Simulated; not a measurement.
# How long does r²SCAN take for SiPNH5?

SiPNH5 (SMILES [SiH3][N]P) has 8 atoms, and is taken here as neutral and with spin multiplicity 2. A run at the r²SCAN-D4/def2-SVP level (75 basis functions) took 5.7 s, on 1 thread of an Intel Xeon at 2.5 GHz (Skylake/Cascade Lake). Every run below took under ten seconds.

Neighbour distances: P–N 1.58 Å, Si–N 1.71 Å, P–H 1.41 to 1.42 Å, Si–H 1.46 to 1.47 Å. Single points, run with an electronic-structure code. Settings: unrestricted. Hardware for each run: 1 thread of an Intel Xeon at 2.5 GHz (Skylake/Cascade Lake).

| Method | Basis | Energy (hartree) | Wall time | Notes |
| --- | --- | --- | --- | --- |
| r²SCAN-D4 | def2-SVP (75 functions) | −688.22455 | 5.7 s | no search from other starts |
| HF | STO-3G (28 functions) | −679.11155 | 1.2 s |  |

No ratio is drawn from the two times, since the runs differ in settings.

The r²SCAN-D4/def2-SVP run was launched with `dft run input.yaml --threads 1 --pin off --max-ram 2610MiB --events-out events.jsonl --progress --plain --runs-dir runs`.

Each time is the wall time of a single run on a shared host, where other jobs can slow it. The times of the program are those of a development build of December 2026. Unless noted, its times include a search for a lower state from other starts. The results hold for the settings shown, and need not be converged.
